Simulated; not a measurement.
CuGaNH4S at 2 levels of theory: results, times and hardware

CuGaNH4S has 8 atoms, and is taken here with a charge of +1 and with spin multiplicity 1. A run at the r²SCAN-D4/def2-SVP level (115 basis functions) took 2.1 s, on 2 threads of an Intel Xeon Platinum 8488C (Sapphire Rapids). Every run below took under ten seconds.

Neighbour distances include: Ga–S 2.70 Å, Cu–S 2.19 Å, Ga–N 2.41 Å, S–H 1.33 Å. Single points, run with an electronic-structure code. Each run used 2 threads of an Intel Xeon Platinum 8488C (Sapphire Rapids).

Method     Basis                     Energy (hartree)  HOMO–LUMO gap (eV)  Wall time  Notes
r²SCAN-D4  def2-SVP (115 functions)  −4019.83109       2.78                2.1 s      no search from other starts
HF         STO-3G (54 functions)     −3970.29790       –                   9.6 s

No ratio is drawn from the two times, since the runs differ in settings.

The r²SCAN-D4/def2-SVP run was launched with:
    dft run input.yaml --threads 2 --pin off --max-ram 4350MiB --events-out events.jsonl --progress --plain --runs-dir runs

Times are wall-clock times, each measured once on a shared host, where other jobs can slow it. The program was a development build of December 2026, and later builds may differ in speed. Unless noted, its times include a search for a lower state from other starts. Results belong to these settings; their convergence is not shown here.
